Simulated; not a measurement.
# C34H24F6: results and run times by method

C34H24F6 has 64 atoms, and is taken here with a charge of +1 and with spin multiplicity 2. A run at the PBE0-D4/def2-SVP level (680 basis functions) took 20 s, on one NVIDIA H100 GPU and 2 threads of an AMD EPYC 7R13 (Zen 3). Every run below took under a minute.

Neighbour distances: C–F 1.35 to 1.36 Å, C–C 1.35 to 1.51 Å, C–H 1.10 Å. Single points, computed with an electronic-structure code. Settings: def2-SVP (680 functions); unrestricted; no search from other starts; density fitting. Hardware for each run: one NVIDIA H100 GPU and 2 threads of an AMD EPYC 7R13 (Zen 3).

| Method | Energy (hartree) | Wall time | Notes |
| --- | --- | --- | --- |
| PBE-D4 | −1905.37616 | 9.0 s | started from an earlier run |
| PBE0-D4 | −1905.46319 | 20 s |  |

No ratio is drawn from the two times, since the runs differ in settings.

The PBE0-D4 run was launched with `dft run in.yaml --threads 2 --pin off --events-out ev --progress --plain --max-ram 32768MiB --backend cuda --devices 0, --max-vram 18GiB`.

Each time is the wall time of a single run on a shared host, where other jobs can slow it. Other jobs may have used the GPU too. The program was a development build of December 2026, and later builds may differ in speed. The results hold for the settings shown, and need not be converged.
